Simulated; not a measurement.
# What HF and r²SCAN cost for C5H11BO

C5H11BO (SMILES BC1COCC1C) has 18 atoms, and is taken here as neutral and with spin multiplicity 1. A run at the r²SCAN-D4/def2-SVP level (153 basis functions) needed 6.6 s, on 2 threads of an Arm Neoverse N1. Every run below took under ten seconds.

Neighbour distances include: C–O 1.42 Å, C–C 1.52 to 1.54 Å, B–C 1.57 Å, C–H 1.09 to 1.10 Å. Single points, run with an electronic-structure code. Each run used 2 threads of an Arm Neoverse N1.
- r²SCAN-D4 (def2-SVP, 153 functions; no search from other starts): 6.6 s; energy −296.78374 hartree, HOMO–LUMO gap 3.51 eV
- HF (STO-3G, 46 functions): 0.59 s; energy −291.66727 hartree

No ratio is drawn from the two times, since the runs differ in settings.

The r²SCAN-D4/def2-SVP run was launched with `dft run input.yaml --threads 2 --pin off --max-ram 5220MiB --events-out events.jsonl --progress --plain --runs-dir runs`.

Times are wall-clock times, each measured once on a host shared with other jobs, which makes it rough. The times of the program are those of a development build of December 2026. Unless noted, its times include a search for a lower state from other starts. Results belong to these settings; their convergence is not shown here.
